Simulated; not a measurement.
# SiH3SO3 at 12 levels of theory: results, times and hardware

SiH3SO3 (SMILES O[Si](O)(O)[S]) has 8 atoms, and is taken here as neutral and with spin multiplicity 2. A run at the CCSD(T)/def2-TZVPP level (219 basis functions) needed 7.6 min, on 4 threads of an Arm Neoverse V2. Every run below took under ten minutes.

Neighbour distances: Si–S 2.12 Å, Si–O 1.63 Å, O–H 0.96 Å. Single points, run with an electronic-structure code. Settings: unrestricted. Each run used 4 threads of an Arm Neoverse V2.

| Method | Basis | Energy (hartree) | Correlation energy (hartree) | Dipole (D) | Wall time | Notes |
| --- | --- | --- | --- | --- | --- | --- |
| LDA | def2-TZVPP (219 functions) | −911.30527 | – | – | 3.8 s |  |
| BLYP-D4 | def2-TZVPP (219 functions) | −915.42215 | – | – | 7.5 s |  |
| B97M-V | def2-TZVPP (219 functions) | −915.19947 | – | – | 22 s |  |
| r²SCAN-D4 | def2-TZVPP (219 functions) | −915.29018 | – | 1.37 | 20 s | also forces |
| HSE06-D4 | def2-TZVPP (219 functions) | −914.92720 | – | – | 13 s |  |
| PBE0-D4 | def2-TZVPP (219 functions) | −914.95109 | – | – | 13 s |  |
| ωB97X-V | def2-TZVPP (219 functions) | −915.25864 | – | – | 33 s |  |
| B2PLYP | def2-TZVPP (219 functions) | −915.06120 | – | – | 15 s | 13 frozen orbitals |
| MP2 | def2-QZVPP (401 functions) | −914.20122 | −1.05562 | – | 60 s | 13 frozen orbitals |
| RPA@PBE | def2-TZVPP (219 functions) | −914.57308 | −1.53010 | – | 12 s | 13 frozen orbitals |
| CCSD(T) | def2-TZVPP (219 functions) | −914.15136 | −1.03753 | – | 7.6 min | 13 frozen orbitals |

No ratio to LDA/def2-TZVPP is drawn for the higher levels, because of different settings or searches for a lower state.

Neighbour distances: Si–S 2.12 Å, Si–O 1.63 Å, O–H 0.96 Å. Single points, computed with an electronic-structure code. Settings: unrestricted.

| Method | Basis | Energy (hartree) | Correlation energy (hartree) | Dipole (D) | Wall time | Hardware | Notes |
| --- | --- | --- | --- | --- | --- | --- | --- |
| PBE-D4 | def2-TZVPP (219 functions) | −914.89216 | – | 1.44 | 12 s | 2 threads, AMD EPYC 7R13 (Zen 3) | also forces |
| MP2 | def2-QZVPP (401 functions) | −914.20122 | −1.05561 | – | 15 s | 1 × NVIDIA H100 + 2 threads, AMD EPYC 7R13 (Zen 3) | 13 frozen orbitals |
| CCSD(T) | def2-TZVPP (219 functions) | −914.15136 | −1.03753 | – | 10 s | 1 × NVIDIA H100 + 2 threads, AMD EPYC 7R13 (Zen 3) | 13 frozen orbitals |

No ratio to PBE-D4/def2-TZVPP is drawn for MP2/def2-QZVPP or CCSD(T)/def2-TZVPP, since the runs differ in hardware and settings. A busy host probably lengthened the runs of MP2/def2-QZVPP and CCSD(T)/def2-TZVPP.

Neighbour distances at the start: Si–S 2.15 Å, Si–O 1.61 to 1.62 Å, O–H 0.95 Å. Geometry optimisation, run with an electronic-structure code. Settings: def2-TZVP (185 functions); unrestricted. PBE0-D4 took 1.8 min on one NVIDIA H100 GPU and 2 threads of an AMD EPYC 7R13 (Zen 3). Result: energy −914.94631 hartree, dipole 1.25 D.

A busy host probably lengthened the run of PBE0-D4.

The CCSD(T)/def2-TZVPP (CPU) run was launched with `dft run in.yaml --threads 4 --pin off --events-out ev --progress --plain --max-ram 10444MiB`.

Times are wall-clock times, each measured once on a host shared with other jobs, which makes it rough. Other jobs may have used the GPU too. The times of the program are those of a development build of December 2026. Unless noted, its times include a search for a lower state from other starts. The results hold for the settings shown, and need not be converged.
